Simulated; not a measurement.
# The cost of calculations on VCo

The system is a crystal of composition VCo. A run at the HSE06 level (2 atoms, 6×6×6 k mesh) needed 68 s, on 1 thread of an AMD EPYC 9R45 (Zen 5). Every run below took under five minutes.

Cell: 2 atoms, space group Pm-3m, edges of 2.890 Å, angles of 90°, 12.07 Å³ per atom. Single points with forces, stress and populations, computed with an electronic-structure code. Settings: spin-polarised.
- PBE (plane waves to 420 eV with PAW; 14×14×14 mesh; also analysis of states): 51 s on 1 thread of an Arm Neoverse V2; no gap, pressure 1.6 GPa, net moment 1.88 μB
- r²SCAN (plane waves to 500 eV with PAW; 14×14×14 mesh): 15 s on 1 thread of an AMD EPYC 9R45 (Zen 5); no gap, pressure −0.4 GPa, net moment 1.96 μB
- HSE06 (plane waves to 420 eV with PAW; 6×6×6 mesh): 68 s on 1 thread of an AMD EPYC 9R45 (Zen 5); no gap, pressure 3.8 GPa, net moment 2.03 μB

No ratio to PBE is drawn for r²SCAN or HSE06, since the runs differ in hardware and settings.

The starting cell is the same as above. Relaxations of cell and atoms, run with an electronic-structure code. Further output: populations. Settings: a 20×20×20 k mesh; spin-polarised. Each run used 1 thread of an Arm Neoverse V2.
- PBE (plane waves to 420 eV with PAW): 78 s; relaxed volume 12.17 Å³/atom, no gap, net moment 1.89 μB
- r²SCAN (plane waves to 500 eV with PAW): 2.4 min; relaxed volume 12.06 Å³/atom, no gap, net moment 1.97 μB

No cost ratio is given, since the runs differ in settings.

The HSE06 run was launched with `dft run input.yaml --threads 1 --pin off --max-ram 2560MiB --backend cpu --events-out ev --progress --plain --runs-dir out`.

Each time is the wall time of a single run on a shared host, where other jobs can slow it. The times of the program are those of a development build of December 2026. With spin, its times can include a search for a lower state. Some runs may not have reached the lowest state. The results hold for the settings shown, and need not be converged.
